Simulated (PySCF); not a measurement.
# How long does PBE0 take for C8H16Si?

C8H16Si (SMILES C=C1CC(C)CC([SiH3])C1) has 25 atoms, and is taken here as neutral and with spin multiplicity 1. An NMR calculation at the PBE0/pcSseg-1 level (240 basis functions) needed 45 s in PySCF, on 1 thread of an Arm Neoverse V2.

Neighbour distances: Si–C 1.91 Å, C–C 1.32 to 1.53 Å, Si–H 1.46 to 1.47 Å, C–H 1.08 to 1.10 Å. NMR calculation, computed with PySCF 2.14.0 (with in-house routines). Settings: pcSseg-1 (240 functions); density fitting. PBE0 took 45 s on 1 thread of an Arm Neoverse V2. Result: mean C shielding 126.2 ppm, mean H shielding 29.25 ppm, HOMO–LUMO gap 7.43 eV.

Another geometry was used too. Neighbour distances: Si–C 1.91 Å, C–C 1.33 to 1.56 Å, Si–H 1.45 Å, C–H 1.08 to 1.11 Å. NMR calculation, computed with PySCF 2.14.0 (with in-house routines). Settings: pcSseg-1 (240 functions); density fitting; continuum solvent, acetonitrile. BP86 took 37 s on 1 thread of an Arm Neoverse V2. Result: mean C shielding 117.5 ppm, mean H shielding 29.21 ppm, HOMO–LUMO gap 5.37 eV.

Each time is the wall time of a single run on a shared host, where other jobs can slow it. The results hold for the settings shown, and need not be converged.
